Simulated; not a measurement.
PdF2 at 4 levels of theory: results, times and hardware

PdF2 has 3 atoms, and is taken here with a charge of +1 and with spin multiplicity 2. A run at the CCSD(T)/def2-TZVPP level (118 basis functions) took 25 s, on 4 threads of an Arm Neoverse V2, building on an earlier run. Every run below took under a minute.

Neighbour distances: Pd–F 1.90 Å. Single points, run with an electronic-structure code. Settings: unrestricted; core potential. Hardware for each run: 4 threads of an Arm Neoverse V2.

Method     Basis                       Energy (hartree)  Correlation energy (hartree)  Wall time  Notes
PBE-D4     def2-TZVP (102 functions)   −327.07535        –                             3.3 s      no search from other starts; started from an earlier run
r²SCAN-D4  def2-TZVP (102 functions)   −327.19063        –                             9.0 s      no search from other starts; started from an earlier run
PBE0-D4    def2-TZVP (102 functions)   −327.00259        –                             34 s
CCSD(T)    def2-TZVPP (118 functions)  −326.68409        −1.10960                      25 s       2 frozen orbitals; no search from other starts; started from an earlier run

No ratio to PBE-D4/def2-TZVP is drawn for r²SCAN-D4/def2-TZVP, PBE0-D4/def2-TZVP or CCSD(T)/def2-TZVPP, because of different settings or a start from an earlier run. ⟨S²⟩ of the unrestricted determinant reaches 1.47, against 0.75 for a pure spin state. The T1 diagnostic reaches 0.083, so coupled cluster is less dependable here than usual.

The CCSD(T)/def2-TZVPP run was launched with:
    dft run in.yaml --threads 4 --pin off --events-out ev --progress --plain --max-ram 3916MiB

Times are wall-clock times, each measured once on a host shared with other jobs, which makes it rough. The program was a development build of December 2026, and later builds may differ in speed. Unless noted, its times include a search for a lower state from other starts. Results belong to these settings; their convergence is not shown here.
